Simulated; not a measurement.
# How long does r²SCAN take for AlB2H6?

AlB2H6 (SMILES [BH2][AlH][BH3-]) has 9 atoms, and is taken here with a charge of −1 and with spin multiplicity 1. A run at the r²SCAN-D4/def2-SVPD level (112 basis functions) took 0.97 s, on 2 threads of an Intel Xeon 6975P-C (Granite Rapids). Every run below took under ten seconds.

Neighbour distances: Al–B 2.04 to 2.07 Å, Al–H 1.68 Å, B–H 1.21 to 1.22 Å. Single points, computed with an electronic-structure code. Each run used 2 threads of an Intel Xeon 6975P-C (Granite Rapids).

| Method | Basis | Energy (hartree) | HOMO–LUMO gap (eV) | Wall time | Notes |
| --- | --- | --- | --- | --- | --- |
| r²SCAN-D4 | def2-SVPD (112 functions) | −295.50607 | 2.06 | 0.97 s | no search from other starts |
| HF | STO-3G (25 functions) | −291.04870 | – | 0.08 s |  |

No cost ratio is given, since the runs differ in settings.

The r²SCAN-D4/def2-SVPD run was launched with `dft run input.yaml --threads 2 --pin off --max-ram 4350MiB --events-out events.jsonl --progress --plain --runs-dir runs`.

Each time is the wall time of a single run on a host shared with other jobs, which makes it rough. The times of the program are those of a development build of December 2026. Unless noted, its times include a search for a lower state from other starts. Results belong to these settings; their convergence is not shown here.
